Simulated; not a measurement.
# NbTe2: results and run times by method

The system is a crystal of composition NbTe2. A relaxation of cell and atoms at the r²SCAN level (6 atoms, 12×12×4 k mesh) needed 14 min, on 1 thread of an Intel Xeon at 2.5 GHz (Skylake/Cascade Lake).

Starting cell: 6 atoms, space group P6_3/mmc, edges of 3.620, 3.620 and 14.965 Å, angles of 90°, 90° and 120°, 28.30 Å³ per atom. Relaxation of cell and atoms, computed with an electronic-structure code. Settings: plane waves to 500 eV with PAW; a 12×12×4 k mesh; no spin polarisation. r²SCAN took 14 min on 1 thread of an Intel Xeon at 2.5 GHz (Skylake/Cascade Lake). Result: relaxed volume 28.75 Å³/atom, no gap.

Starting cell: 6 atoms, space group P6_3/mmc, edges of 3.613, 3.613 and 15.574 Å, angles of 90°, 90° and 120°, 29.34 Å³ per atom. Relaxation of cell and atoms, computed with an electronic-structure code. Settings: plane waves to 420 eV with PAW; a 12×12×4 k mesh; no spin polarisation. PBE took 64 s on 1 thread of an AMD EPYC 9R45 (Zen 5). Result: relaxed volume 28.56 Å³/atom, no gap.

The r²SCAN run was launched with `dft run input.yaml --threads 1 --pin off --max-ram 2560MiB --backend cpu --events-out ev --progress --plain --runs-dir out`.

Times are wall-clock times, each measured once on a host shared with other jobs, which makes it rough. The times of the program are those of a development build of December 2026. Results belong to these settings; their convergence is not shown here.
